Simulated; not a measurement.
# SiSO: results and run times by method

SiSO has 3 atoms, and is taken here with a charge of +1 and with spin multiplicity 2. A run at the full CI/STO-3G level (23 basis functions) needed 11 s, on 1 thread of an AMD EPYC. Every run below took under five minutes.

Neighbour distances: Si–S 1.92 Å, Si–O 1.51 Å. Single points, run with an electronic-structure code. Each run used 1 thread of an AMD EPYC.

| Method | Basis | Energy (hartree) | Correlation energy (hartree) | Wall time | Notes |
| --- | --- | --- | --- | --- | --- |
| PBE | cc-pVDZ (50 functions) | −762.14170 | – | 8.0 s | unrestricted |
| r²SCAN | cc-pVDZ (50 functions) | −762.43770 | – | 18 s | unrestricted; also forces |
| HF | cc-pVDZ (50 functions) | −760.96313 | – | 12 s | unrestricted |
| B3LYP | cc-pVDZ (50 functions) | −762.55613 | – | 7.0 s | unrestricted |
| BHLYP | cc-pVDZ (50 functions) | −762.47926 | – | 7.5 s | unrestricted |
| ωB97M-V | cc-pVDZ (50 functions) | −762.46866 | – | 21 s | unrestricted; also forces |
| PBE-QIDH | cc-pVDZ (50 functions) | −761.95658 | – | 14 s | 11 frozen orbitals; unrestricted |
| MP2 | cc-pVDZ (50 functions) | −762.89409 | −0.38394 | 0.98 s | 11 frozen orbitals; restricted open-shell; no search from other starts; scalar-relativistic |
| RPA@PBE | cc-pVDZ (50 functions) | −761.53050 | −0.61882 | 11 s | 11 frozen orbitals; unrestricted |
| CCSD(T) | cc-pVDZ (50 functions) | −761.38752 | −0.42974 | 19 s | no frozen orbitals; restricted open-shell |
| CCSDT | STO-3G (23 functions) | −753.85858 | −0.15925 | 17 s | 11 frozen orbitals; unrestricted; scalar-relativistic |
| CCSDT(Q) | cc-pVDZ (50 functions) | −761.37757 | −0.41444 | 3.6 min | 11 frozen orbitals; unrestricted |
| full CI | STO-3G (23 functions) | −752.52082 | – | 11 s | 11 frozen orbitals; restricted open-shell; also forces |

No ratio to PBE/cc-pVDZ is drawn for the higher levels, because of different settings or searches for a lower state. ⟨S²⟩ of the unrestricted determinant reaches 1.21, against 0.75 for a pure spin state. The T1 diagnostic reaches 0.078, so coupled cluster is less dependable here than usual.

The full CI/STO-3G run was launched with `dft run in.yaml --threads 1 --pin off --events-out ev --progress --plain --max-ram 2393MiB`.

Each time is the wall time of a single run on a host shared with other jobs, which makes it rough. The times of the program are those of a development build of December 2026. Unless noted, its times include a search for a lower state from other starts. The results hold for the settings shown, and need not be converged.
